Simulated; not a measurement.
# What PBE and CCSD(T) cost for CH4B2N

CH4B2N has 8 atoms, and is taken here with a charge of −1 and with spin multiplicity 1. A run at the CCSD(T)/def2-TZVPPD level (216 basis functions) took 81 s, on 2 threads of an Arm Neoverse V2. Every run below took under five minutes.

Neighbour distances include: C–N 1.72 Å, B–N 1.54 to 1.57 Å, B–C 1.42 to 1.59 Å, N–H 1.02 Å. Single points, computed with an electronic-structure code. Settings: def2-TZVPPD (216 functions). Each one ran with 2 threads of an Arm Neoverse V2.
- PBE-D4: 2.5 s; energy −144.77252 hartree
- r²SCAN-D4: 5.0 s; energy −144.87816 hartree
- B3LYP-D4: 3.5 s; energy −144.98838 hartree
- PBE0-D4: 3.2 s; energy −144.78420 hartree, HOMO–LUMO gap 3.70 eV
- ωB97M-V: 12 s; energy −144.90144 hartree
- CCSD(T) (4 frozen orbitals): 81 s; energy −144.63472 hartree, correlation energy −0.66336 hartree

At the same numerical settings on the same kind of machine, r²SCAN-D4 took about 2.0 times as long as PBE-D4, ωB97M-V about 4.6 times and CCSD(T) about 32 times.

The CCSD(T) run was launched with `dft run in.yaml --threads 2 --pin off --events-out ev --progress --plain --max-ram 4352MiB`.

Each time is the wall time of a single run on a shared host, where other jobs can slow it. The program was a development build of December 2026, and later builds may differ in speed. Unless noted, its times include a search for a lower state from other starts. Results belong to these settings; their convergence is not shown here.
